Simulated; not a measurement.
# How long does HSE06 take for MgSi31?

The system is a supercell of composition MgSi31 with a charge of +1 per cell. A run at the HSE06 level (32 atoms, 1×1×1 shifted k mesh) took 35 s, on one NVIDIA H100 GPU and 2 threads of an AMD EPYC 7R13 (Zen 3), building on an earlier run. Every run below took under a minute.

Cell: 32 atoms, edges of 9.474 Å, angles of 109.5°, 20.46 Å³ per atom. Single points with forces, computed with an electronic-structure code. Settings: a 1×1×1 shifted k mesh; spin-polarised; total moment held. Each run used one NVIDIA H100 GPU and 2 threads of an AMD EPYC 7R13 (Zen 3).

| Method | Basis | Gap (eV) | Largest force (eV/Å) | Net moment (μB) | Wall time | Notes |
| --- | --- | --- | --- | --- | --- | --- |
| PBE | PAW (an earlier set), 550 eV | 0.26 | 0.181 | 1.00 | 6.0 s |  |
| r²SCAN | PAW (an earlier set), 500 eV | 0.50 | 0.043 | 1.00 | 7.8 s |  |
| HSE06 | PAW (an earlier set), 420 eV | – | 0.107 | – | 35 s | started from an earlier run; also populations, field gradients and analysis of states |

No ratio to PBE is drawn for r²SCAN or HSE06, since the runs differ in settings. At one k point in this cell, the results of HSE06 may be off.

Each time is the wall time of a single run on a host shared with other jobs, which makes it rough. Other jobs may have used the GPU too. The times of the program are those of a development build of December 2026. With spin, its times can include a search for a lower state. Gaps lie between the cell's highest filled and lowest empty level on the k mesh. The 1×1×1 mesh is coarse, and a denser one would cost more. The results hold for the settings shown, and need not be converged.
